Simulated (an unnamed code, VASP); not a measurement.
# The cost of calculations on BaSrTi2O6

The system is a periodic cell of composition BaSrTi2O6. A run at the HSE06 level (40 atoms, 1×1×1 shifted k mesh) finished in 15 s in the unnamed code, on one NVIDIA H100 GPU and 4 threads of an AMD EPYC 7R13 (Zen 3).

Cell: 40 atoms, space group R3m, edges of 7.882 Å, angles of 90°, 12.24 Å³ per atom. Single point with forces, populations, fields on a grid and analysis of states, computed with the unnamed code. Settings: plane waves to 420 eV with PAW; a 1×1×1 shifted k mesh; no spin polarisation; symmetry off. HSE06 took 15 s on one NVIDIA H100 GPU and 4 threads of an AMD EPYC 7R13 (Zen 3). Result: gap 4.45 eV, largest force 0.133 eV/Å.

The cell is the same as above. Single point with forces, stress and fields on a grid, run with VASP 6.6.1. Settings: plane waves to 700 eV with PAW (Ba_sv, O, Sr_sv, Ti_sv); a 1×1×1 shifted k mesh; no spin polarisation; symmetry off. PBEsol result: gap 2.82 eV, pressure 1.2 GPa, largest force 0.050 eV/Å.

The HSE06 run was launched with `dft run in.yaml --threads 4 --pin off --max-ram 42750MiB --runs-dir r --events-out ev --progress --plain --backend cuda --devices 0, --max-vram 37GiB`.

Each time is the wall time of a single run on a host shared with other jobs, which makes it rough. Other jobs may have used the GPU too. The unnamed code was a development build of December 2026, and later builds may differ in speed. Gaps are read on the k mesh, which can miss the band edges. The 1×1×1 mesh is coarse, and a denser one would cost more. The results hold for the settings shown, and need not be converged.
